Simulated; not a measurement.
Hf4B4 at 8 levels of theory: results, times and hardware

Hf4B4 has 8 atoms, and is taken here as neutral and with spin multiplicity 1. A run at the CCSD(T)/def2-SVP level (184 basis functions) finished in 4.8 min, on 4 threads of an Arm Neoverse V2, building on an earlier run. Every run below took under ten minutes.

Neighbour distances: Hf–Hf 2.81 to 4.13 Å, Hf–B 2.19 to 2.58 Å, B–B 1.68 to 2.01 Å. Single points, run with an electronic-structure code. Settings: no search from other starts; core potential; started from an earlier run. Hardware for each run: 4 threads of an Arm Neoverse V2.

Method     Basis                      Energy (hartree)  Correlation energy (hartree)  HOMO–LUMO gap (eV)  Dipole (D)  Wall time  Notes
PBE-D4     def2-TZVP (284 functions)  −291.24860        –                             0.45                2.99        7.5 s      also forces
r²SCAN-D4  def2-TZVP (284 functions)  −291.28422        –                             0.64                –           14 s
PBE0-D4    def2-TZVP (284 functions)  −291.07965        –                             1.60                –           12 s
ωB97M-V    def2-TZVP (284 functions)  −290.82448        –                             4.43                –           3.0 min
ωB97X-V    def2-TZVP (284 functions)  −291.02517        –                             4.61                –           1.9 min
B2PLYP     def2-TZVP (284 functions)  −290.72740        –                             –                   –           22 s       4 frozen orbitals
MP2        def2-TZVP (284 functions)  −290.02748        −1.82144                      –                   –           83 s       4 frozen orbitals
CCSD(T)    def2-SVP (184 functions)   −289.53040        −1.48401                      –                   –           4.8 min    4 frozen orbitals

No ratio to PBE-D4/def2-TZVP is drawn for the higher levels, since the runs differ in settings. The T1 diagnostic reaches 0.058, so coupled cluster is less dependable here than usual.

The CCSD(T)/def2-SVP run was launched with:
    dft run in.yaml --threads 4 --pin off --events-out ev --progress --plain --max-ram 4787MiB

Times are wall-clock times, each measured once on a shared host, where other jobs can slow it. The times of the program are those of a development build of December 2026. The results hold for the settings shown, and need not be converged.
